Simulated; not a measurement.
# C2H7CaSn: results and run times by method

C2H7CaSn has 11 atoms, and is taken here with a charge of +1 and with spin multiplicity 1. A run at the CCSD(T)/def2-SVP level (113 basis functions) finished in 17 s, on 2 threads of an Arm Neoverse V1.

Neighbour distances include: Ca–Sn 3.00 Å, Sn–C 2.47 Å, Ca–C 2.55 to 2.64 Å, C–C 1.55 Å. Single points, computed with an electronic-structure code. Settings: core potential. Each run used 2 threads of an Arm Neoverse V1.
- PBE0 (def2-TZVPD, 229 functions; also forces): 11 s; energy −971.86161 hartree, HOMO–LUMO gap 4.82 eV
- MP2 (def2-TZVPP, 246 functions; 11 frozen orbitals): 8.7 s; energy −970.64433 hartree, correlation energy −0.89412 hartree
- CCSD(T) (def2-SVP, 113 functions; 11 frozen orbitals): 17 s; energy −970.17356 hartree, correlation energy −0.60546 hartree

No ratio to PBE0/def2-TZVPD is drawn for MP2/def2-TZVPP or CCSD(T)/def2-SVP, since the runs differ in settings.

The CCSD(T)/def2-SVP run was launched with `dft run input.yaml --threads 2 --pin off --max-ram 4350MiB --events-out events.jsonl --progress --plain --runs-dir runs`.

Each time is the wall time of a single run on a host shared with other jobs, which makes it rough. The times of the program are those of a development build of December 2026. Unless noted, its times include a search for a lower state from other starts. The results hold for the settings shown, and need not be converged.
